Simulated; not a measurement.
# LiPdCd2: results and run times by method

The system is a crystal of composition LiPdCd2. A relaxation of cell and atoms at the r²SCAN level (4 atoms, 12×12×12 k mesh) took 77 s, on 1 thread of an Arm Neoverse V2.

Starting cell: 4 atoms, space group Fm-3m, edges of 4.594 Å, angles of 60°, 17.14 Å³ per atom. Relaxations of cell and atoms, run with an electronic-structure code. Settings: a 12×12×12 k mesh; no spin polarisation.
- PBE (plane waves to 420 eV with PAW): 28 s on 1 thread of an Intel Xeon 6975P-C (Granite Rapids); relaxed volume 17.60 Å³/atom, no gap
- r²SCAN (plane waves to 500 eV with PAW): 77 s on 1 thread of an Arm Neoverse V2; relaxed volume 17.04 Å³/atom, no gap

No ratio is drawn from the two times, since the runs differ in hardware and settings.

The r²SCAN run was launched with `dft run input.yaml --threads 1 --pin off --max-ram 2560MiB --backend cpu --events-out ev --progress --plain --runs-dir out`.

Times are wall-clock times, each measured once on a shared host, where other jobs can slow it. The program was a development build of December 2026, and later builds may differ in speed. Results belong to these settings; their convergence is not shown here.
